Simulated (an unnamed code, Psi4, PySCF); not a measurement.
# WO3: results and run times by method

WO3 has 4 atoms, and is taken here as neutral and with spin multiplicity 1. A run at the CCSD(T)/def2-TZVPP level (149 basis functions) finished in 20 s in the unnamed code, on 4 threads of an Arm Neoverse N1, building on an earlier run.

Neighbour distances: W–O 1.74 Å. Single points, run with the unnamed code. Settings: no search from other starts; core potential; started from an earlier run. Each run used 4 threads of an Arm Neoverse N1.

| Method | Basis | Energy (hartree) | Correlation energy (hartree) | HOMO–LUMO gap (eV) | Wall time | Notes |
| --- | --- | --- | --- | --- | --- | --- |
| PBE-D4 | def2-TZVP (133 functions) | −292.79723 | – | 1.74 | 1.4 s |  |
| revPBE-D4 | def2-TZVP (133 functions) | −292.99119 | – | 1.78 | 1.4 s |  |
| B97M-V | def2-TZVP (133 functions) | −292.88107 | – | 2.08 | 6.0 s |  |
| r²SCAN-D4 | def2-TZVP (133 functions) | −292.89260 | – | 2.23 | 3.2 s |  |
| BHLYP-D4 | def2-TZVP (133 functions) | −292.66340 | – | 6.01 | 1.9 s |  |
| CAM-B3LYP-D4 | def2-TZVP (133 functions) | −292.81491 | – | 6.15 | 2.1 s |  |
| LC-ωPBE | def2-TZVP (133 functions) | −292.79793 | – | 8.72 | 2.1 s |  |
| B2PLYP | def2-TZVP (133 functions) | −292.69336 | – | – | 3.4 s | 3 frozen orbitals |
| MP2 | def2-TZVP (133 functions) | −292.26751 | −1.19542 | – | 1.7 s | 3 frozen orbitals |
| RPA@PBE | def2-TZVP (133 functions) | −292.61443 | −1.62465 | – | 3.4 s | 3 frozen orbitals |
| CCSD(T) | def2-TZVPP (149 functions) | −292.32074 | −1.23863 | – | 20 s | 3 frozen orbitals |

No ratio to PBE-D4/def2-TZVP is drawn for the higher levels, because of different settings or a start from an earlier run.

Another geometry was used too. Neighbour distances: W–O 1.72 Å. Single points, run with Psi4 1.11. Settings: def2-SVPD (104 functions); core potential.

| Method | Energy (hartree) | Correlation energy (hartree) | HOMO–LUMO gap (eV) | Dipole (D) | Notes |
| --- | --- | --- | --- | --- | --- |
| PBE | −292.52175 | – | 1.93 | 5.31 | also forces |
| M06-L | −292.68951 | – | 2.77 | 5.72 |  |
| HF | −290.78753 | – | 10.71 | 6.71 | also forces |
| PBE0 | −292.41667 | – | 4.18 | 5.71 |  |
| B2PLYP | −292.36149 | – | – | – | 3 frozen orbitals; density fitting for correlation |
| MP2 | −291.81014 | −1.02261 | – | – | 3 frozen orbitals |
| MP3 | −291.66876 | −0.88124 | – | – | 3 frozen orbitals |
| CCSD | −291.72263 | −0.93511 | – | – | 3 frozen orbitals |

MP2 gives 109 % of the correlation energy of CCSD.

The geometry is the same as just above. Single points, computed with the unnamed code.

| Method | Basis | Energy (hartree) | Correlation energy (hartree) | HOMO–LUMO gap (eV) | Wall time | Hardware | Notes |
| --- | --- | --- | --- | --- | --- | --- | --- |
| revPBE | def2-SVPD (104 functions) | −292.70984 | – | 1.97 | 8.4 s | 1 thread, Arm Neoverse V1 | core potential |
| CCSDT | ANO-RCC-MB (58 functions) | −16365.02004 | −0.42214 | – | 77 s | 1 thread, Arm Neoverse V2 | 33 frozen orbitals; also forces |

No ratio is drawn from the two times, since the runs differ in hardware and settings.

The geometry is the same as just above. Single points, computed with PySCF 2.14.0. Settings: core potential.

| Method | Basis | Energy (hartree) | Correlation energy (hartree) | HOMO–LUMO gap (eV) | Dipole (D) | Notes |
| --- | --- | --- | --- | --- | --- | --- |
| PBE | def2-SVPD (104 functions) | −292.52175 | – | 1.93 | 5.31 |  |
| r²SCAN | def2-SVPD (104 functions) | −292.61248 | – | 2.45 | 5.58 |  |
| HF | def2-SVPD (104 functions) | −290.78753 | – | 10.71 | 6.71 | also forces |
| PBE0 | def2-SVPD (104 functions) | −292.41667 | – | 4.18 | 5.71 |  |
| B2PLYP | def2-SVPD (104 functions) | −292.36146 | – | – | – | 3 frozen orbitals |
| MP2 | def2-SVP (74 functions) | −291.74685 | −0.98177 | – | – | 3 frozen orbitals; also forces |
| CCSD(T) | def2-SVPD (104 functions) | −291.78093 | −0.99340 | – | – | 3 frozen orbitals |

The CCSD(T)/def2-TZVPP run was launched with `dft run in.yaml --threads 4 --pin off --events-out ev --progress --plain --max-ram 3916MiB`.

Each time is the wall time of a single run on a shared host, where other jobs can slow it. The times of the unnamed code are those of a development build of December 2026. Unless noted, its times include a search for a lower state from other starts. Results belong to these settings; their convergence is not shown here.
